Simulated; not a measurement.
How long does CCSDT(Q) take for GeAsH3?

GeAsH3 has 5 atoms, and is taken here as neutral and with spin multiplicity 1. A run at the CCSDT(Q)/cc-pVTZ level (128 basis functions) took 13 s, on one NVIDIA H100 GPU and 2 threads of an AMD EPYC 7R13 (Zen 3). Every run below took under five minutes.

Neighbour distances: Ge–As 2.41 Å, As–H 1.52 Å, Ge–H 1.56 Å. Single points, run with an electronic-structure code.

Method    Basis                      Energy (hartree)  Correlation energy (hartree)  Wall time  Hardware                                            Notes
PBE       cc-pVTZ (128 functions)    −4314.04839       –                             17 s       1 thread, AMD EPYC 7R13 (Zen 3)                     unrestricted
r²SCAN    cc-pVTZ (128 functions)    −4314.68380       –                             39 s       1 thread, AMD EPYC 7R13 (Zen 3)                     unrestricted
HF        cc-pVTZ (128 functions)    −4311.35205       –                             14 s       1 thread, AMD EPYC 7R13 (Zen 3)                     unrestricted
B3LYP     cc-pVTZ (128 functions)    −4314.80128       –                             21 s       1 thread, AMD EPYC 7R13 (Zen 3)                     unrestricted
PBE0      cc-pVTZ (128 functions)    −4314.16889       –                             16 s       1 thread, AMD EPYC 7R13 (Zen 3)                     unrestricted
ωB97M-V   cc-pVTZ (128 functions)    −4314.45431       –                             81 s       1 thread, AMD EPYC 7R13 (Zen 3)                     unrestricted
B2PLYP    cc-pVTZ (128 functions)    −4313.87395       –                             20 s       1 thread, AMD EPYC 7R13 (Zen 3)                     28 frozen orbitals; unrestricted
MP2       def2-mTZVP (81 functions)  −4311.41875       −0.16325                      12 s       1 thread, Arm Neoverse V1                           28 frozen orbitals; unrestricted
RPA@PBE   cc-pVTZ (128 functions)    −4311.76693       −0.46479                      22 s       1 thread, AMD EPYC 7R13 (Zen 3)                     28 frozen orbitals; unrestricted
CCSD(T)   cc-pVTZ (128 functions)    −4311.62991       −0.27786                      20 s       1 × NVIDIA H100 + 2 threads, AMD EPYC 7R13 (Zen 3)  28 frozen orbitals; unrestricted
CCSDT(Q)  cc-pVTZ (128 functions)    −4311.63269       −0.29003                      13 s       1 × NVIDIA H100 + 2 threads, AMD EPYC 7R13 (Zen 3)  28 frozen orbitals
full CI   STO-3G (39 functions)      −4262.79856       –                             1.3 s      1 thread, Arm Neoverse V1                           28 frozen orbitals

No ratio to PBE/cc-pVTZ is drawn for the higher levels, because of different hardware or settings or searches for a lower state. ⟨S²⟩ of the unrestricted determinant reaches 0.65, against 0.00 for a pure spin state. The T1 diagnostic reaches 0.074, so coupled cluster is less dependable here than usual.

Another geometry was used too. Neighbour distances: Ge–As 2.42 Å, As–H 1.42 to 1.47 Å, Ge–H 1.62 Å. The geometry need not be a minimum. Single points, computed with an electronic-structure code. Settings: cc-pVDZ (69 functions). Each one ran with 1 thread of an Arm Neoverse V2.

Method          Energy (hartree)  Wall time  Notes
PBE             −4313.92468       2.9 s      unrestricted
SC-NEVPT2(2,5)  −4311.40657       12 s       frozen core; also forces

No ratio is drawn from the two times, since the runs differ in settings.

The CCSDT(Q)/cc-pVTZ run was launched with:
    dft run in.yaml --threads 2 --pin off --events-out ev --progress --plain --max-ram 15360MiB --backend cuda --devices 0, --max-vram 18GiB

Each time is the wall time of a single run on a shared host, where other jobs can slow it. Other jobs may have used the GPU too. The times of the program are those of a development build of December 2026. Unless noted, its times include a search for a lower state from other starts. Results belong to these settings; their convergence is not shown here.
